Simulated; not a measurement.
# How long does PBE0 take for FeCo2?

FeCo2 has 3 atoms, and is taken here as neutral and with spin multiplicity 3, which need not be its ground state. A run at the PBE0-D4/def2-TZVP level (135 basis functions) needed 89 s, on 4 threads of an Intel Xeon Platinum 8488C (Sapphire Rapids), building on an earlier run. Every run below took under five minutes.

Neighbour distances: Co–Co 2.40 Å, Fe–Co 2.44 to 2.59 Å. Single points, computed with an electronic-structure code. Settings: def2-TZVP (135 functions); unrestricted; no search from other starts; started from an earlier run. Each one ran with 4 threads of an Intel Xeon Platinum 8488C (Sapphire Rapids).

| Method | Energy (hartree) | Wall time |
| --- | --- | --- |
| BLYP-D4 | −4029.46864 | 13 s |
| PBE-D4 | −4028.52795 | 11 s |
| r²SCAN-D4 | −4029.16517 | 51 s |
| CAM-B3LYP-D4 | −4029.42017 | 36 s |
| LC-ωPBE | −4028.57283 | 24 s |
| PBE0-D4 | −4028.50717 | 89 s |

No ratio to PBE-D4 is drawn for the higher levels, because of a start from an earlier run. ⟨S²⟩ of the unrestricted determinant reaches 5.41, against 2.00 for a pure spin state.

The PBE0-D4 run was launched with `dft run in.yaml --threads 4 --pin off --events-out ev --progress --plain --max-ram 3916MiB`.

Times are wall-clock times, each measured once on a host shared with other jobs, which makes it rough. The times of the program are those of a development build of December 2026. The results hold for the settings shown, and need not be converged.
